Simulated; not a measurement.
# C3H11AlS at 2 levels of theory: results, times and hardware

C3H11AlS (SMILES CC(C)[SH+][AlH3-]) has 16 atoms, and is taken here as neutral and with spin multiplicity 1. A run at the r²SCAN-D4/def2-SVP level (133 basis functions) finished in 3.3 s, on 2 threads of an Arm Neoverse V1. Every run below took under ten seconds.

Neighbour distances include: Al–S 2.47 Å, C–S 1.85 Å, C–C 1.52 Å, S–H 1.33 Å. Single points, run with an electronic-structure code. Each one ran with 2 threads of an Arm Neoverse V1.

| Method | Basis | Energy (hartree) | HOMO–LUMO gap (eV) | Wall time | Notes |
| --- | --- | --- | --- | --- | --- |
| r²SCAN-D4 | def2-SVP (133 functions) | −761.12497 | 5.78 | 3.3 s | no search from other starts |
| HF | STO-3G (44 functions) | −750.80295 | – | 0.24 s |  |

No ratio is drawn from the two times, since the runs differ in settings.

The r²SCAN-D4/def2-SVP run was launched with `dft run input.yaml --threads 2 --pin off --max-ram 6090MiB --events-out events.jsonl --progress --plain --runs-dir runs`.

Times are wall-clock times, each measured once on a shared host, where other jobs can slow it. The program was a development build of December 2026, and later builds may differ in speed. Unless noted, its times include a search for a lower state from other starts. The results hold for the settings shown, and need not be converged.
